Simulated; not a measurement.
# What PBE and r²SCAN cost for MgCu2SnSe4

The system is a crystal of composition MgCu2SnSe4. A run at the r²SCAN level (8 atoms, 6×6×6 k mesh) finished in 64 s, on 2 threads of an Arm Neoverse V1.

Cell: 8 atoms, space group I-42m, edges of 7.032 Å, angles of 131.3°, 131.3° and 71.4°, 24.02 Å³ per atom. Single points with forces, stress and bands on a path, computed with an electronic-structure code. Settings: a 6×6×6 k mesh; no spin polarisation. Each run used 2 threads of an Arm Neoverse V1.

| Method | Basis | Gap (eV) | Pressure (GPa) | Largest force (eV/Å) | Wall time |
| --- | --- | --- | --- | --- | --- |
| PBE | PAW, 420 eV | none | 1.9 | 0.173 | 34 s |
| r²SCAN | PAW, 500 eV | 0.22 | 0.0 | 0.001 | 64 s |

No cost ratio is given, since the runs differ in settings.

The r²SCAN run was launched with `dft run input.yaml --threads 2 --pin off --max-ram 3686MiB --backend cpu --events-out ev --progress --plain --runs-dir out`.

Times are wall-clock times, each measured once on a host shared with other jobs, which makes it rough. The times of the program are those of a development build of December 2026. Gaps are read on the k mesh, which can miss the band edges. The results hold for the settings shown, and need not be converged.
